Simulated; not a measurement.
How long does HSE06 take for Cd8In16S31?

The system is a supercell of composition Cd8In16S31. A run at the HSE06 level (55 atoms, 1×1×1 shifted k mesh) took 18 s, on one NVIDIA GB200 GPU and 8 threads of an Arm Neoverse V2.

Cell: 55 atoms, edges of 10.849 Å, angles of 90°, 23.22 Å³ per atom. Single point with forces, populations and analysis of states, run with an electronic-structure code. Settings: plane waves to 420 eV with PAW; a 1×1×1 shifted k mesh; no spin polarisation; symmetry off. HSE06 took 18 s on one NVIDIA GB200 GPU and 8 threads of an Arm Neoverse V2. Result: gap 2.21 eV, largest force 0.145 eV/Å.

Starting cell: 55 atoms, edges of 10.849 Å, angles of 90°, 23.22 Å³ per atom. Its atoms' positions may differ from those above. Relaxation of the atoms, computed with an electronic-structure code. Further output: populations. Settings: plane waves to 420 eV with PAW; a 1×1×1 shifted k mesh; no spin polarisation; symmetry off. PBEsol took 12 s on one NVIDIA GB200 GPU and 8 threads of an Arm Neoverse V2. Result: gap 1.97 eV.

The HSE06 run was launched with:
    dft run in.yaml --threads 8 --pin off --max-ram 118750MiB --runs-dir r --events-out ev --progress --plain --backend cuda --devices 0, --max-vram 170GiB

Times are wall-clock times, each measured once on a host shared with other jobs, which makes it rough. Other jobs may have used the GPU too. The program was a development build of December 2026, and later builds may differ in speed. Gaps lie between the cell's highest filled and lowest empty level on the k mesh. Results belong to these settings; their convergence is not shown here.
